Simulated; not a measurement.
# Cu32HO16 at 2 levels of theory: results, times and hardware

The system is a supercell of composition Cu32HO16 with a charge of +1 per cell. A run at the HSE06 level (49 atoms, 1×1×1 shifted k mesh) needed 17 s, on one NVIDIA GB200 GPU and 8 threads of an Arm Neoverse V2. Every run below took under a minute.

Cell: 49 atoms, edges of 8.445 Å, angles of 90°, 12.29 Å³ per atom. Single point with forces, populations and analysis of states, run with an electronic-structure code. Settings: plane waves to 420 eV with PAW; a 1×1×1 shifted k mesh; no spin polarisation; symmetry off. HSE06 took 17 s on one NVIDIA GB200 GPU and 8 threads of an Arm Neoverse V2. Result: gap 1.16 eV, largest force 0.288 eV/Å.

At one k point in this cell, the results of HSE06 may be off.

Starting cell: 49 atoms, edges of 8.445 Å, angles of 90°, 12.29 Å³ per atom. Its atoms' positions may differ from those above. Relaxation of the atoms, computed with an electronic-structure code. Further output: populations. Settings: plane waves to 420 eV with PAW; a 1×1×1 shifted k mesh; no spin polarisation; symmetry off. PBEsol took 8.6 s on one NVIDIA GB200 GPU and 8 threads of an Arm Neoverse V2. Result: gap 0.42 eV.

The HSE06 run was launched with `dft run in.yaml --threads 8 --pin off --max-ram 118750MiB --runs-dir r --events-out ev --progress --plain --backend cuda --devices 0, --max-vram 170GiB`.

Times are wall-clock times, each measured once on a shared host, where other jobs can slow it. Other jobs may have used the GPU too. The times of the program are those of a development build of December 2026. Gaps lie between the cell's highest filled and lowest empty level on the k mesh. The 1×1×1 mesh is coarse, and a denser one would cost more. The results hold for the settings shown, and need not be converged.
